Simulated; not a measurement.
# Timings for Ge4Te3: PBE, PBE0 and more

Ge4Te3 has 7 atoms, and is taken here as neutral and with spin multiplicity 3, which need not be its ground state. A run at the PBE0-D4/def2-SVP level (206 basis functions) took 51 s, on 4 threads of an Intel Xeon at 2.5 GHz.

Neighbour distances: Ge–Te 2.58 to 2.95 Å, Ge–Ge 2.52 to 2.67 Å. Single points, run with an electronic-structure code. Settings: def2-SVP (206 functions); unrestricted; no search from other starts; core potential. Hardware for each run: 4 threads of an Intel Xeon at 2.5 GHz.
- PBE-D4 (started from an earlier run): 18 s; energy −9109.97667 hartree
- r²SCAN-D4 (started from an earlier run): 43 s; energy −9111.50119 hartree
- PBE0-D4: 51 s; energy −9110.21135 hartree

No ratio to PBE-D4 is drawn for r²SCAN-D4 or PBE0-D4, because of different settings or a start from an earlier run.

The PBE0-D4 run was launched with `dft run in.yaml --threads 4 --pin off --events-out ev --progress --plain --max-ram 4787MiB`.

Each time is the wall time of a single run on a host shared with other jobs, which makes it rough. The program was a development build of December 2026, and later builds may differ in speed. The results hold for the settings shown, and need not be converged.
